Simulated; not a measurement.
# Ca4: results and run times by method

Ca4 has 4 atoms, and is taken here as neutral and with spin multiplicity 5, which need not be its ground state. A run at the CCSD(T)/def2-TZVPP level (144 basis functions) finished in 25 s, on 4 threads of an Arm Neoverse V2, building on an earlier run. Every run below took under five minutes.

Neighbour distances: Ca–Ca 3.62 to 3.65 Å. Single points, run with an electronic-structure code. Settings: unrestricted; no search from other starts. Each one ran with 4 threads of an Arm Neoverse V2.

| Method | Basis | Energy (hartree) | Correlation energy (hartree) | Wall time | Notes |
| --- | --- | --- | --- | --- | --- |
| PBE | def2-TZVP (144 functions) | −2709.34742 | – | 12 s | started from an earlier run |
| revPBE | def2-TZVP (144 functions) | −2709.82232 | – | 13 s | started from an earlier run |
| B97M-V | def2-TZVP (144 functions) | −2709.54078 | – | 2.1 min | started from an earlier run |
| r²SCAN | def2-TZVP (144 functions) | −2710.07232 | – | 99 s | started from an earlier run |
| HF | def2-TZVP (144 functions) | −2706.95251 | – | 4.4 s | started from an earlier run |
| B3LYP | 6-31G (108 functions) | −2710.12005 | – | 12 s |  |
| HSE06 | def2-TZVP (144 functions) | −2709.48857 | – | 9.0 s | started from an earlier run |
| PBE0 | def2-TZVP (144 functions) | −2709.52082 | – | 14 s | started from an earlier run |
| PBE-QIDH | def2-TZVP (144 functions) | −2709.10476 | – | 16 s | 20 frozen orbitals; started from an earlier run |
| MP2 | def2-TZVP (144 functions) | −2707.72622 | −0.77371 | 5.5 s | 20 frozen orbitals; started from an earlier run |
| RPA@PBE | def2-TZVP (144 functions) | −2708.18923 | −1.33040 | 9.0 s | 20 frozen orbitals; started from an earlier run |
| CCSD(T) | def2-TZVPP (144 functions) | −2707.84276 | −0.89025 | 25 s | 20 frozen orbitals; started from an earlier run |

No ratio to PBE/def2-TZVP is drawn for the higher levels, because of different settings or a start from an earlier run. ⟨S²⟩ of the unrestricted determinant reaches 6.71, against 6.00 for a pure spin state. The T1 diagnostic reaches 0.057, so coupled cluster is less dependable here than usual.

The CCSD(T)/def2-TZVPP run was launched with `dft run in.yaml --threads 4 --pin off --events-out ev --progress --plain --max-ram 3916MiB`.

Times are wall-clock times, each measured once on a host shared with other jobs, which makes it rough. The times of the program are those of a development build of December 2026. Results belong to these settings; their convergence is not shown here.
